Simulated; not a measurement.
Timings for C4H6N2OSe: r²SCAN, CCSD(T) and more

C4H6N2OSe (SMILES C[Se]c1[nH]ncc1O) has 14 atoms, and is taken here as neutral and with spin multiplicity 1. A run at the CCSD(T)/def2-SVP level (160 basis functions) took 68 s, on 4 threads of an Arm Neoverse V2. Every run below took under five minutes.

Neighbour distances include: C–Se 1.88 to 1.96 Å, C–O 1.35 Å, N–N 1.33 Å, C–N 1.34 to 1.37 Å. Single points, computed with an electronic-structure code. Each run used 4 threads of an Arm Neoverse V2.

Method   Basis                       Energy (hartree)  Correlation energy (hartree)  Wall time  Notes
MP2      def2-TZVPP (349 functions)  −2740.21804       −1.57031                      13 s       16 frozen orbitals
CCSD(T)  def2-SVP (160 functions)    −2739.32625       −1.36785                      68 s       16 frozen orbitals

No cost ratio is given, since the runs differ in settings.

Another geometry was used too. Neighbour distances include: C–Se 1.89 to 1.95 Å, C–O 1.36 Å, N–N 1.32 Å, C–N 1.32 to 1.36 Å. Single point, run with an electronic-structure code. Settings: def2-SVP (160 functions); no search from other starts. r²SCAN-D4 took 2.4 s on 4 threads of an Arm Neoverse V2. Result: energy −2741.54746 hartree.

The CCSD(T)/def2-SVP run was launched with:
    dft run input.yaml --threads 4 --pin off --max-ram 7830MiB --events-out events.jsonl --progress --plain --runs-dir runs

Each time is the wall time of a single run on a host shared with other jobs, which makes it rough. The times of the program are those of a development build of December 2026. Unless noted, its times include a search for a lower state from other starts. Results belong to these settings; their convergence is not shown here.
